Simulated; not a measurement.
Timings for PtGa2: PBE and r²SCAN

The system is a crystal of composition PtGa2. A run at the r²SCAN level (3 atoms, 16×16×16 k mesh) needed 2.3 min, on 1 thread of an Intel Xeon at 2.7 GHz. Every run below took under five minutes.

Cell: 3 atoms, space group Fm-3m, edges of 4.248 Å, angles of 120°, 120° and 90°, 18.08 Å³ per atom. Single points with forces, stress, bands on a path, DOS, Bader charges and populations, computed with an electronic-structure code. Settings: a 16×16×16 k mesh; no spin polarisation. Hardware for each run: 1 thread of an Intel Xeon at 2.7 GHz.

Method  Basis        Gap (eV)  Pressure (GPa)  Wall time  Notes
PBE     PAW, 420 eV  none      0.0             90 s
r²SCAN  PAW, 500 eV  none      −4.6            2.3 min    also fields on a grid

No ratio is drawn from the two times, since the runs differ in settings.

The r²SCAN run was launched with:
    dft run input.yaml --threads 1 --pin off --max-ram 2560MiB --backend cpu --events-out ev --progress --plain --runs-dir out

Times are wall-clock times, each measured once on a shared host, where other jobs can slow it. The times of the program are those of a development build of December 2026. The results hold for the settings shown, and need not be converged.
